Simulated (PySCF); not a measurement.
# CO3Tb at 2 levels of theory: results, times and hardware

CO3Tb has 5 atoms, and is taken here with a charge of +2 and with spin multiplicity 1. A run at the M06-L level (86 basis functions) needed 5.4 s in PySCF, on 2 threads of an Arm Neoverse V2, building on an earlier run. Every run below took under ten seconds.

Neighbour distances: Tb–O 1.72 to 2.19 Å, C–O 1.13 to 1.21 Å. Single points with forces, computed with PySCF 2.14.0. Settings: Tb lcecp-2-SVP with ECP53, O def2-SVP, C def2-SVP (86 functions); density fitting; 7 f electrons in the core, outside the multiplicity; started from an earlier run. Each run used 2 threads of an Arm Neoverse V2.

| Method | Energy (hartree) | HOMO–LUMO gap (eV) | Wall time |
| --- | --- | --- | --- |
| M06-L | −306.26640 | 4.64 | 5.4 s |
| HF | −304.47994 | 13.52 | 1.8 s |

No ratio is drawn from the two times, because of a start from an earlier run.

The M06-L run was launched with `OMP_NUM_THREADS=2 python run.py`.

Each time is the wall time of a single run on a shared host, where other jobs can slow it. Results belong to these settings; their convergence is not shown here.
